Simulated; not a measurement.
Timings for BGe2H4: MP2 and CCSD(T)

BGe2H4 has 7 atoms, and is taken here as neutral and with spin multiplicity 2. A run at the CCSD(T)/def2-SVP level (98 basis functions) finished in 29 s, on 2 threads of an Arm Neoverse V2. Every run below took under a minute.

Neighbour distances: Ge–Ge 2.34 Å, B–Ge 2.02 Å, Ge–H 1.75 to 1.87 Å, B–H 1.22 to 1.23 Å. Single points, run with an electronic-structure code. Settings: unrestricted. Each one ran with 2 threads of an Arm Neoverse V2.

Method   Basis                       Energy (hartree)  Correlation energy (hartree)  Wall time  Notes
MP2      def2-TZVPP (183 functions)  −4178.26577       −0.59725                      14 s       19 frozen orbitals
CCSD(T)  def2-SVP (98 functions)     −4177.68582       −0.57634                      29 s       19 frozen orbitals

No cost ratio is given, since the runs differ in settings.

The CCSD(T)/def2-SVP run was launched with:
    dft run input.yaml --threads 2 --pin off --max-ram 4350MiB --events-out events.jsonl --progress --plain --runs-dir runs

Each time is the wall time of a single run on a shared host, where other jobs can slow it. The program was a development build of December 2026, and later builds may differ in speed. Unless noted, its times include a search for a lower state from other starts. The results hold for the settings shown, and need not be converged.
